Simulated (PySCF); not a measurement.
# C8H11FO at 2 levels of theory: results, times and hardware

C8H11FO (SMILES O=C1C2CCC(C2)C1CF) has 21 atoms, and is taken here as neutral and with spin multiplicity 1. A run at the PBE0/def2-SVP level (195 basis functions) needed 16 s in PySCF, on 1 thread of an AMD EPYC 7B13 (Zen 3). Every run below took under a minute.

Neighbour distances: C–F 1.37 Å, C–O 1.20 Å, C–C 1.51 to 1.54 Å, C–H 1.09 to 1.10 Å. NMR calculation, run with PySCF 2.14.0 (with in-house routines). Settings: pcSseg-1 (225 functions); density fitting; continuum solvent, cyclohexane. B97-2 took 40 s on 1 thread of an AMD EPYC 7B13 (Zen 3). Result: mean C shielding 117.0 ppm, mean H shielding 29.34 ppm, HOMO–LUMO gap 6.19 eV.

The geometry is the same as above. Single point, computed with PySCF 2.14.0 (with in-house routines). Settings: def2-SVP (195 functions); density fitting; continuum solvent, cyclohexane. PBE0 took 16 s on 1 thread of an AMD EPYC 7B13 (Zen 3). Result: energy −485.64020 hartree, HOMO–LUMO gap 6.55 eV, dipole 3.47 D.

Times are wall-clock times, each measured once on a host shared with other jobs, which makes it rough. Results belong to these settings; their convergence is not shown here.
